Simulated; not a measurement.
# What PBE and CCSD(T) cost for C4H10ClGa

C4H10ClGa has 16 atoms, and is taken here with a charge of +1 and with spin multiplicity 2. A run at the CCSD(T)/def2-TZVPP level (354 basis functions) needed 3.2 min, on one NVIDIA H100 GPU and 2 threads of an AMD EPYC 7R13 (Zen 3). Every run below took under five minutes.

Neighbour distances include: Ga–C 2.00 Å, C–Cl 1.81 Å, C–C 1.50 to 1.53 Å, Ga–H 1.57 Å. Single points, computed with an electronic-structure code. Settings: unrestricted. Each run used one NVIDIA H100 GPU and 2 threads of an AMD EPYC 7R13 (Zen 3).

| Method | Basis | Energy (hartree) | Correlation energy (hartree) | Wall time | Notes |
| --- | --- | --- | --- | --- | --- |
| PBE-D4 | def2-TZVPP (354 functions) | −2542.52296 | – | 23 s |  |
| r²SCAN-D4 | def2-TZVPP (354 functions) | −2543.07686 | – | 16 s |  |
| B3LYP-D4 | def2-TZVPP (354 functions) | −2543.30555 | – | 12 s |  |
| PBE0-D4 | def2-TZVPP (354 functions) | −2542.61902 | – | 11 s |  |
| ωB97M-V | def2-TZVPP (354 functions) | −2542.97873 | – | 23 s |  |
| B2PLYP | def2-TZVPP (354 functions) | −2542.55268 | – | 18 s | 18 frozen orbitals |
| MP2 | def2-QZVPP (687 functions) | −2541.22790 | −1.39814 | 63 s | 18 frozen orbitals |
| CCSD(T) | def2-TZVPP (354 functions) | −2540.97414 | −1.20575 | 3.2 min | 18 frozen orbitals |

No ratio to PBE-D4/def2-TZVPP is drawn for the higher levels, because of different settings or searches for a lower state.

The CCSD(T)/def2-TZVPP run was launched with `dft run in.yaml --threads 2 --pin off --events-out ev --progress --plain --max-ram 32768MiB --backend cuda --devices 0, --max-vram 18GiB`.

Each time is the wall time of a single run on a shared host, where other jobs can slow it. Other jobs may have used the GPU too. The program was a development build of December 2026, and later builds may differ in speed. Unless noted, its times include a search for a lower state from other starts. The results hold for the settings shown, and need not be converged.
